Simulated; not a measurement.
# How long does r²SCAN take for BeZn3Te?

The system is a crystal of composition BeZn3Te. A run at the r²SCAN level (10 atoms, 6×6×8 k mesh) took 19 s, on 1 thread of an AMD EPYC 9R45 (Zen 5). Every run below took under a minute.

Starting cell: 10 atoms, space group P6_3/mmc, edges of 5.973, 5.973 and 5.054 Å, angles of 90°, 90° and 120°, 15.61 Å³ per atom. Relaxation of cell and atoms, run with an electronic-structure code. Settings: plane waves to 420 eV with PAW; a 3×3×3 k mesh; no spin polarisation. PBE took 17 s on 1 thread of an AMD EPYC 9R45 (Zen 5). Result: relaxed volume 18.68 Å³/atom, no gap.

Another cell: 10 atoms, space group P6_3/mmc, edges of 7.292, 7.292 and 4.167 Å, angles of 90°, 90° and 120°, 19.19 Å³ per atom. Single point with forces and stress, run with an electronic-structure code. Settings: plane waves to 500 eV with PAW; a 6×6×8 k mesh; no spin polarisation. r²SCAN took 19 s on 1 thread of an AMD EPYC 9R45 (Zen 5). Result: no gap, pressure −1.3 GPa, largest force 0.051 eV/Å.

The r²SCAN run was launched with `dft run input.yaml --threads 1 --pin off --max-ram 2560MiB --backend cpu --events-out ev --progress --plain --runs-dir out`.

Each time is the wall time of a single run on a host shared with other jobs, which makes it rough. The times of the program are those of a development build of December 2026. Results belong to these settings; their convergence is not shown here.
